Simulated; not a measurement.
# How long does CCSD(T) take for GeSiAsH5?

GeSiAsH5 (SMILES [SiH3][GeH]=[AsH]) has 8 atoms, and is taken here as neutral and with spin multiplicity 1. A run at the CCSD(T)/def2-TZVP level (163 basis functions) needed 18 s, on 2 threads of an Intel Xeon 6975P-C (Granite Rapids). Every run below took under a minute.

Neighbour distances include: Ge–As 2.23 Å, Ge–Si 2.37 Å, As–H 1.53 Å, Ge–H 1.54 Å. Single points, run with an electronic-structure code. Each run used 2 threads of an Intel Xeon 6975P-C (Granite Rapids).
- PBE0 (def2-TZVPD, 196 functions; also forces): 4.2 s; energy −4604.71665 hartree, HOMO–LUMO gap 4.05 eV, dipole 1.67 D
- CCSD(T) (def2-TZVP, 163 functions; 23 frozen orbitals): 18 s; energy −4602.09651 hartree, correlation energy −0.69181 hartree

No ratio is drawn from the two times, since the runs differ in settings.

Another geometry was used too. Neighbour distances include: Ge–As 2.22 Å, Ge–Si 2.36 Å, As–H 1.52 Å, Ge–H 1.56 Å. Single point, run with an electronic-structure code. Settings: def2-SVP (107 functions); no search from other starts. r²SCAN-D4 took 0.96 s on 2 threads of an Intel Xeon 6975P-C (Granite Rapids). Result: energy −4604.69719 hartree, HOMO–LUMO gap 2.83 eV.

The CCSD(T)/def2-TZVP run was launched with `dft run input.yaml --threads 2 --pin off --max-ram 4350MiB --events-out events.jsonl --progress --plain --runs-dir runs`.

Times are wall-clock times, each measured once on a host shared with other jobs, which makes it rough. The program was a development build of December 2026, and later builds may differ in speed. Unless noted, its times include a search for a lower state from other starts. Results belong to these settings; their convergence is not shown here.
